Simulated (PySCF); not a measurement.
[The picture that belongs here is missing.]

H$_{4}$O$_{2}$, SMILES `O.O`. Negative Laplacian of the density, −∇²ρ in the plane of O1, H2, H3 and O4 (blue positive, red negative, colour scale in a.u.), with bond paths and bond critical points (dots).

PySCF calculation, HF/6-311+G**, gas phase; geometry: GFN2-xTB.

The calculation's input:

```python
import numpy as np
from pyscf import gto, scf, dft
from pyscf.scf import atom_ks, atom_hf
from scipy.linalg import block_diag

def solve(mol, dm0=None, hcore=None):
    mf = scf.UHF(mol) if mol.spin else scf.RHF(mol)
    mf = mf.density_fit(auxbasis='def2-universal-jkfit')
    mf.conv_tol, mf.max_cycle = 1e-9, 80
    if hcore is not None:
        mf.get_hcore = lambda *args: hcore
    mf.kernel(dm0)
    if not mf.converged:
        mf = mf.newton().run(mf.mo_coeff, mf.mo_occ, max_cycle=30)
    assert mf.converged, 'SCF not converged'
    return mf

mol = gto.M(atom='''
O      1.46347     0.00260    -0.12036
H      1.91336    -0.01618     0.72552
H      0.51491    -0.00112     0.07704
O     -1.36249    -0.00227     0.11778
H     -1.61806    -0.76548    -0.40532
H     -1.61805     0.78014    -0.37658
''', basis='6-311+g**', charge=0, spin=0, verbose=4)
mf = solve(mol)
mf.analyze()
# spherically averaged free atoms, for the promolecule
atm = scf.atom_hf.get_atm_nrhf(mol)
pro = block_diag(*[(atm[a[0]][2] * atm[a[0]][3]) @ atm[a[0]][2].T for a in mol._atom])
np.savez('result.npz', e=mf.e_tot, c=mf.mo_coeff, occ=mf.mo_occ, eps=mf.mo_energy, pro=pro, dip=mf.dip_moment(verbose=0), s2=mf.spin_square()[0])
```

Command:

```sh
OMP_NUM_THREADS=1 python input.py
```

2.9 s on 1 thread of Intel(R) Xeon(R) Processor @ 2.30GHz, on a shared host, peak memory 0.25 GiB

Q: Sort the bonds in the plane by the sign of ∇²ρ at their critical points.

A: Concentrated (∇²ρ < 0): O1–H2 (−2.67 a.u.); O1–H3 (−2.64 a.u.). Depleted (∇²ρ > 0): H3–O4 (+0.11 a.u., H = +0.003).

Q: Where along O1–H3 does the critical point lie?

A: 0.80 Å from O1 and 0.17 Å from H3.
